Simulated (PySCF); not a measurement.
# How long does PBE0 take for C6H5F9O?

C6H5F9O (SMILES FCCC(F)C(F)(F)OC(F)(F)C(F)(F)F) has 21 atoms, and is taken here as neutral and with spin multiplicity 1. A run at the PBE0/def2-SVP level (249 basis functions) took 34 s in PySCF, on 1 thread of an Arm Neoverse V1. Every run below took under five minutes.

Neighbour distances: C–F 1.33 to 1.37 Å, C–O 1.36 to 1.38 Å, C–C 1.52 to 1.56 Å, C–H 1.09 to 1.10 Å. NMR calculation, computed with PySCF 2.14.0 (with in-house routines). Settings: 6-31G* (234 functions); density fitting. B97-2 took 66 s on 1 thread of an Arm Neoverse V1. Result: mean C shielding 103.3 ppm, mean H shielding 28.70 ppm, HOMO–LUMO gap 11.09 eV.

The geometry is the same as above. Single point, computed with PySCF 2.14.0 (with in-house routines). Settings: def2-SVP (249 functions); density fitting. PBE0 took 34 s on 1 thread of an Arm Neoverse V1. Result: energy −1203.36885 hartree, HOMO–LUMO gap 11.27 eV, dipole 2.38 D.

Times are wall-clock times, each measured once on a host shared with other jobs, which makes it rough. Results belong to these settings; their convergence is not shown here.
